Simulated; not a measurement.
# What PBE and RPA@PBE cost for Si16Bi

Si16Bi has 17 atoms, and is taken here as neutral and with spin multiplicity 2. A run at the RPA@PBE/def2-SVP level (314 basis functions) took 6.0 s, on one NVIDIA H100 GPU and 2 threads of an AMD EPYC 7R13 (Zen 3), building on an earlier run. Every run below took under ten seconds.

Neighbour distances: Si–Bi 2.72 to 2.77 Å, Si–Si 2.31 to 2.74 Å. Single points, computed with an electronic-structure code. Settings: unrestricted; no search from other starts; core potential; started from an earlier run. Each one ran with one NVIDIA H100 GPU and 2 threads of an AMD EPYC 7R13 (Zen 3).
- PBE-D4 (def2-SVP, 314 functions): 5.5 s; energy −4843.02272 hartree
- r²SCAN-D4 (def2-TZVP, 642 functions; density fitting): 9.5 s; energy −4846.49312 hartree
- PBE0-D4 (def2-SVP, 314 functions): 6.0 s; energy −4843.35695 hartree
- MP2 (def2-SVP, 314 functions; 84 frozen orbitals): 4.4 s; energy −4836.51789 hartree, correlation energy −1.76382 hartree
- RPA@PBE (def2-SVP, 314 functions; 84 frozen orbitals): 6.0 s; energy −4837.26882 hartree, correlation energy −2.68916 hartree

No ratio to PBE-D4/def2-SVP is drawn for the higher levels, because of different settings or a start from an earlier run. ⟨S²⟩ of the unrestricted determinant reaches 1.65, against 0.75 for a pure spin state.

The RPA@PBE/def2-SVP run was launched with `dft run in.yaml --threads 2 --pin off --events-out ev --progress --plain --max-ram 22528MiB --backend cuda --devices 0, --max-vram 18GiB`.

Each time is the wall time of a single run on a host shared with other jobs, which makes it rough. Other jobs may have used the GPU too. The program was a development build of December 2026, and later builds may differ in speed. Results belong to these settings; their convergence is not shown here.
